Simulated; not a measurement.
# CH3F3NV: results and run times by method

CH3F3NV has 9 atoms, and is taken here as neutral and with spin multiplicity 1. A run at the r²SCAN-D4/def2-SVP level (116 basis functions) took 2.2 s, on 2 threads of an Intel Xeon Platinum 8375C (Ice Lake). Every run below took under ten seconds.

Neighbour distances: V–F 1.67 to 1.96 Å, V–N 1.60 Å, C–F 1.40 Å, C–H 1.09 Å. Single points, run with an electronic-structure code. Each one ran with 2 threads of an Intel Xeon Platinum 8375C (Ice Lake).

| Method | Basis | Energy (hartree) | HOMO–LUMO gap (eV) | Wall time | Notes |
| --- | --- | --- | --- | --- | --- |
| r²SCAN-D4 | def2-SVP (116 functions) | −1337.64665 | 3.15 | 2.2 s | no search from other starts |
| HF | STO-3G (46 functions) | −1320.21912 | – | 1.1 s |  |

No ratio is drawn from the two times, since the runs differ in settings.

The r²SCAN-D4/def2-SVP run was launched with `dft run input.yaml --threads 2 --pin off --max-ram 5220MiB --events-out events.jsonl --progress --plain --runs-dir runs`.

Each time is the wall time of a single run on a host shared with other jobs, which makes it rough. The times of the program are those of a development build of December 2026. Unless noted, its times include a search for a lower state from other starts. The results hold for the settings shown, and need not be converged.
